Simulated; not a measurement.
How long does r²SCAN take for Hf7SiO16?

The system is a periodic cell of composition Hf7SiO16. A relaxation of cell and atoms at the r²SCAN level (24 atoms, 2×4×4 k mesh) needed 98 s, on 8 threads of an Intel Xeon 6975P-C (Granite Rapids). Every run below took under five minutes.

Starting cell: 24 atoms, space group P222, edges of 10.064, 5.032 and 5.172 Å, angles of 90°, 10.91 Å³ per atom. Relaxations of cell and atoms, run with an electronic-structure code. Settings: a 2×4×4 k mesh; no spin polarisation.

Method  Basis                         Relaxed volume (Å³/atom)  Gap (eV)  Wall time  Hardware
PBE     PAW (an earlier set), 420 eV  11.08                     4.52      1.8 min    10 threads, Intel Xeon at 2.6 GHz (Ice Lake)
PBEsol  PAW (an earlier set), 420 eV  10.69                     4.47      94 s       10 threads, Intel Xeon at 2.6 GHz (Ice Lake)
r²SCAN  PAW (an earlier set), 500 eV  10.79                     5.09      98 s       8 threads, Intel Xeon 6975P-C (Granite Rapids)

No ratio to PBE is drawn for r²SCAN, since the runs differ in hardware and settings.

The r²SCAN run was launched with:
    dft run input.yaml --threads 8 --pin off --max-ram 24576MiB --backend cpu --events-out ev --progress --plain --runs-dir out

Times are wall-clock times, each measured once on a shared host, where other jobs can slow it. The program was a development build of December 2026, and later builds may differ in speed. Gaps are read on the k mesh, which can miss the band edges. The results hold for the settings shown, and need not be converged.
